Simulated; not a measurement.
The cost of calculations on C4H7

C4H7 (SMILES C=CC[CH2+]) has 11 atoms, and is taken here with a charge of +1 and with spin multiplicity 1. A run at the r²SCAN-D4/def2-SVP level (91 basis functions) took 1.6 s, on 1 thread of an Intel Xeon Platinum 8488C (Sapphire Rapids).

Neighbour distances: C–C 1.33 to 1.48 Å, C–H 1.08 to 1.12 Å. Single points, run with an electronic-structure code. Each one ran with 1 thread of an Intel Xeon Platinum 8488C (Sapphire Rapids).

Method     Basis                    Energy (hartree)  Wall time  Notes
r²SCAN-D4  def2-SVP (91 functions)  −156.03271        1.6 s      no search from other starts
HF         STO-3G (27 functions)    −153.33453        0.48 s

No cost ratio is given, since the runs differ in settings.

The r²SCAN-D4/def2-SVP run was launched with:
    dft run input.yaml --threads 1 --pin off --max-ram 2610MiB --events-out events.jsonl --progress --plain --runs-dir runs

Each time is the wall time of a single run on a shared host, where other jobs can slow it. The program was a development build of December 2026, and later builds may differ in speed. Unless noted, its times include a search for a lower state from other starts. Results belong to these settings; their convergence is not shown here.
